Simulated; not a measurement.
# The cost of calculations on CH3BF

CH3BF (SMILES [CH2-]BF) has 6 atoms, and is taken here with a charge of −1 and with spin multiplicity 1. A run at the CCSD(T)/def2-TZVPPD level (165 basis functions) finished in 27 s, on 2 threads of an Arm Neoverse V1. Every run below took under a minute.

Neighbour distances: B–F 1.40 Å, B–C 1.45 Å, C–H 1.09 Å, B–H 1.23 Å. Single points, run with an electronic-structure code. Settings: def2-TZVPPD (165 functions). Each one ran with 2 threads of an Arm Neoverse V1.
- PBE-D4: 1.4 s; energy −164.53642 hartree
- r²SCAN-D4: 2.9 s; energy −164.64297 hartree
- B3LYP-D4: 2.1 s; energy −164.74709 hartree
- PBE0-D4: 1.8 s; energy −164.54565 hartree, HOMO–LUMO gap 3.85 eV
- ωB97M-V: 6.0 s; energy −164.66679 hartree
- CCSD(T) (3 frozen orbitals): 27 s; energy −164.42258 hartree, correlation energy −0.58792 hartree

At the same numerical settings on the same kind of machine, r²SCAN-D4 took about 2.1 times as long as PBE-D4, ωB97M-V about 4.3 times and CCSD(T) about 19 times. The highest filled level lies above zero in at least one run, where the extra charge is then held only by the finite basis.

The CCSD(T) run was launched with `dft run in.yaml --threads 2 --pin off --events-out ev --progress --plain --max-ram 4352MiB`.

Times are wall-clock times, each measured once on a host shared with other jobs, which makes it rough. The times of the program are those of a development build of December 2026. Unless noted, its times include a search for a lower state from other starts. Results belong to these settings; their convergence is not shown here.
